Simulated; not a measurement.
# How long does r²SCAN take for Bi2Te2O3?

The system is a crystal of composition Bi2Te2O3. A run at the r²SCAN level (7 atoms, 12×12×2 k mesh) took 20 s, on 1 thread of an Intel Xeon 6975P-C (Granite Rapids).

Cell: 7 atoms, space group P-3m1, edges of 3.642, 3.642 and 14.455 Å, angles of 90°, 90° and 120°, 23.72 Å³ per atom. Single points with forces and stress, run with an electronic-structure code. Settings: no spin polarisation. Hardware for each run: 1 thread of an Intel Xeon 6975P-C (Granite Rapids).

| Method | Basis | k mesh | Gap (eV) | Pressure (GPa) | Largest force (eV/Å) | Wall time |
| --- | --- | --- | --- | --- | --- | --- |
| PBE | PAW, 420 eV | 6×6×2 | none | 0.0 | 0.190 | 3.9 s |
| r²SCAN | PAW, 500 eV | 12×12×2 | none | −2.0 | 0.292 | 20 s |

No cost ratio is given, since the runs differ in settings.

The r²SCAN run was launched with `dft run input.yaml --threads 1 --pin off --max-ram 2560MiB --backend cpu --events-out ev --progress --plain --runs-dir out`.

Times are wall-clock times, each measured once on a shared host, where other jobs can slow it. The times of the program are those of a development build of December 2026. The results hold for the settings shown, and need not be converged.
